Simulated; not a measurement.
What PBE and HSE06 cost for LiSi15C15

The system is a supercell of composition LiSi15C15. A run at the HSE06 level (31 atoms, 1×1×1 shifted k mesh) took 55 s, on one NVIDIA H100 GPU and 2 threads of an AMD EPYC 7R13 (Zen 3), building on an earlier run.

Cell: 31 atoms, edges of 6.188, 6.188 and 10.129 Å, angles of 90°, 90° and 120°, 10.84 Å³ per atom. Single points with forces, run with an electronic-structure code. Settings: a 1×1×1 shifted k mesh; spin-polarised; total moment held. Each run used one NVIDIA H100 GPU and 2 threads of an AMD EPYC 7R13 (Zen 3).

Method  Basis        Gap (eV)  Largest force (eV/Å)  Net moment (μB)  Wall time  Notes
PBE     PAW, 550 eV  0.43      0.031                 1.00             29 s
r²SCAN  PAW, 500 eV  0.59      0.304                 1.00             29 s
HSE06   PAW, 420 eV  –         0.494                 –                55 s       started from an earlier run; also populations, field gradients and analysis of states

No ratio to PBE is drawn for r²SCAN or HSE06, since the runs differ in settings. At one k point in this cell, the results of HSE06 may be off.

Times are wall-clock times, each measured once on a host shared with other jobs, which makes it rough. Other jobs may have used the GPU too. The times of the program are those of a development build of December 2026. With spin, its times can include a search for a lower state. Gaps lie between the cell's highest filled and lowest empty level on the k mesh. The 1×1×1 mesh is coarse, and a denser one would cost more. Results belong to these settings; their convergence is not shown here.
